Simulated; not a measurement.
# The cost of calculations on C4H7Al

C4H7Al has 12 atoms, and is taken here with a charge of +1 and with spin multiplicity 2. A run at the PBE0-DH/def2-mTZVPP level (133 basis functions) finished in 14 s, on 4 threads of an AMD EPYC 7B13 (Zen 3).

Neighbour distances: Al–C 1.90 to 2.29 Å, C–C 1.36 to 1.53 Å, Al–H 1.59 Å, C–H 1.08 to 1.10 Å. Single point with forces, run with an electronic-structure code. Settings: cc-pVTZ-DK (252 functions); unrestricted. revPBE-D3(BJ) took 13 s on 4 threads of an AMD EPYC 7B13 (Zen 3). Result: energy −399.18130 hartree.

Another geometry was used too. Neighbour distances: Al–C 1.86 to 2.26 Å, C–C 1.39 to 1.54 Å, Al–H 1.62 Å, C–H 1.10 to 1.13 Å. The geometry need not be a minimum. Single point with forces, run with an electronic-structure code. Settings: def2-mTZVPP (133 functions); unrestricted; density fitting. PBE0-DH (9 frozen orbitals) took 14 s on 4 threads of an AMD EPYC 7B13 (Zen 3). Result: energy −398.38193 hartree.

The PBE0-DH/def2-mTZVPP run was launched with `dft run in.yaml --threads 4 --pin off --events-out ev --progress --plain --max-ram 10444MiB`.

Times are wall-clock times, each measured once on a host shared with other jobs, which makes it rough. The program was a development build of December 2026, and later builds may differ in speed. Unless noted, its times include a search for a lower state from other starts. Results belong to these settings; their convergence is not shown here.
